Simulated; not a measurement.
C3H5GeNO: results and run times by method

C3H5GeNO (SMILES N#C[C]1([GeH3])CO1) has 11 atoms, and is taken here as neutral and with spin multiplicity 1. A run at the CCSD(T)/def2-SVP level (127 basis functions) finished in 56 s, on 2 threads of an Intel Xeon at 2.5 GHz (Skylake/Cascade Lake).

Neighbour distances include: Ge–C 1.99 Å, C–O 1.41 to 1.44 Å, C–N 1.16 Å, C–C 1.45 to 1.49 Å. Single points, run with an electronic-structure code. Hardware for each run: 2 threads of an Intel Xeon at 2.5 GHz (Skylake/Cascade Lake).

Method   Basis                       Energy (hartree)  Correlation energy (hartree)  Wall time  Notes
MP2      def2-TZVPP (273 functions)  −2322.36755       −1.15777                      29 s       14 frozen orbitals
CCSD(T)  def2-SVP (127 functions)    −2321.68694       −1.02881                      56 s       14 frozen orbitals

No cost ratio is given, since the runs differ in settings.

Another geometry was used too. Neighbour distances include: Ge–C 1.98 Å, C–O 1.39 to 1.41 Å, C–N 1.14 Å, C–C 1.43 to 1.47 Å. Single point, run with an electronic-structure code. Settings: def2-SVP (127 functions); no search from other starts. r²SCAN-D4 took 6.3 s on 2 threads of an Intel Xeon at 2.5 GHz (Skylake/Cascade Lake). Result: energy −2323.62844 hartree, HOMO–LUMO gap 6.17 eV.

The CCSD(T)/def2-SVP run was launched with:
    dft run input.yaml --threads 2 --pin off --max-ram 5220MiB --events-out events.jsonl --progress --plain --runs-dir runs

Times are wall-clock times, each measured once on a host shared with other jobs, which makes it rough. The program was a development build of December 2026, and later builds may differ in speed. Unless noted, its times include a search for a lower state from other starts. The results hold for the settings shown, and need not be converged.
